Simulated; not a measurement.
# How long does r²SCAN take for GeSiNH5O?

GeSiNH5O (SMILES O=[SiH][NH][GeH3]) has 9 atoms, and is taken here as neutral and with spin multiplicity 1. A run at the r²SCAN-D4/def2-SVP level (103 basis functions) needed 1.7 s, on 2 threads of an Arm Neoverse V2. Every run below took under ten seconds.

Neighbour distances include: Ge–N 1.83 Å, Si–O 1.51 Å, Si–N 1.72 Å, Ge–H 1.49 to 1.50 Å. Single points, run with an electronic-structure code. Hardware for each run: 2 threads of an Arm Neoverse V2.

| Method | Basis | Energy (hartree) | Wall time | Notes |
| --- | --- | --- | --- | --- |
| r²SCAN-D4 | def2-SVP (103 functions) | −2498.95254 | 1.7 s | no search from other starts |
| HF | STO-3G (42 functions) | −2467.82482 | 0.18 s |  |

No ratio is drawn from the two times, since the runs differ in settings.

The r²SCAN-D4/def2-SVP run was launched with `dft run input.yaml --threads 2 --pin off --max-ram 4350MiB --events-out events.jsonl --progress --plain --runs-dir runs`.

Times are wall-clock times, each measured once on a shared host, where other jobs can slow it. The times of the program are those of a development build of December 2026. Unless noted, its times include a search for a lower state from other starts. Results belong to these settings; their convergence is not shown here.
